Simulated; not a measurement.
# MoPbO4 at 3 levels of theory: results, times and hardware

The system is a crystal of composition MoPbO4. A run at the HSE06 level (6 atoms, 4×4×4 k mesh) took 20 min, on 1 thread of an AMD EPYC 7R43 (Zen 3).

Cell: 6 atoms, space group F-43m, edges of 6.818 Å, angles of 60°, 37.36 Å³ per atom. Single points, computed with an electronic-structure code. Settings: a 4×4×4 k mesh; no spin polarisation. Each one ran with 1 thread of an AMD EPYC 7R43 (Zen 3).

| Method | Basis | Gap (eV) | Pressure (GPa) | Largest force (eV/Å) | Wall time | Notes |
| --- | --- | --- | --- | --- | --- | --- |
| PBE | PAW, 420 eV | 3.74 | – | – | 19 s | started from an earlier run; also analysis of states |
| r²SCAN | PAW, 500 eV | 4.05 | – | – | 37 s | started from an earlier run; also analysis of states |
| HSE06 | PAW, 420 eV | 4.77 | −2.1 | 0.983 | 20 min | also forces, stress, bands on a path, DOS, populations and fields on a grid |

No ratio to PBE is drawn for r²SCAN or HSE06, since the runs differ in settings. The gap is 1.03 eV wider with HSE06 than with PBE. The forces show that the atoms are well away from equilibrium.

The HSE06 run was launched with `dft run input.yaml --threads 1 --pin off --max-ram 2560MiB --backend cpu --events-out ev --progress --plain --runs-dir out`.

Each time is the wall time of a single run on a shared host, where other jobs can slow it. The program was a development build of December 2026, and later builds may differ in speed. Gaps are read on the k mesh, which can miss the band edges. Results belong to these settings; their convergence is not shown here.
